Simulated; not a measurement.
The cost of calculations on CH4Cl4OTi

CH4Cl4OTi has 11 atoms, and is taken here as neutral and with spin multiplicity 1. A run at the CCSD(T)/def2-TZVPP level needed 5.1 min, on 8 threads of an Intel Xeon 6975P-C (Granite Rapids). Every run below took under ten minutes.

Neighbour distances include: Ti–Cl 2.17 to 2.22 Å, Ti–O 2.21 Å, C–O 1.42 Å, O–H 0.97 Å. Single points, computed with an electronic-structure code. Settings: def2-TZVPP. Each run used 8 threads of an Intel Xeon 6975P-C (Granite Rapids).

Method     Energy (hartree)  Dipole (D)  Wall time  Notes
LDA        −2797.52339       4.50        1.8 s      also forces
PBE-D4     −2805.31233       4.47        2.1 s      also forces
B97M-V     −2805.69265       4.56        7.8 s      also forces
r²SCAN-D4  −2806.20195       4.63        3.9 s      also forces
B3LYP-D4   −2806.49124       4.64        5.8 s      also forces
PBE0-D4    −2805.46228       4.67        5.5 s      also forces
ωB97M-V    −2806.18574       4.70        10 s       also forces
B2PLYP     −2805.62758       –           5.5 s
MP2        −2803.45335       –           4.4 s
CCSD(T)    −2803.59742       –           5.1 min

With matching settings and hardware, r²SCAN-D4 took about 1.8 times as long as PBE-D4, and ωB97M-V about 4.7 times. No ratio to PBE-D4 is drawn for B2PLYP, MP2 or CCSD(T), since the runs differ in settings.

The CCSD(T) run was launched with:
    dft run input.yaml --threads 8 --pin off --max-ram 18432MiB --backend cpu --events-out ev --progress --plain --runs-dir out

Each time is the wall time of a single run on a shared host, where other jobs can slow it. The times of the program are those of a development build of December 2026. Unless noted, its times include a search for a lower state from other starts. The results hold for the settings shown, and need not be converged.
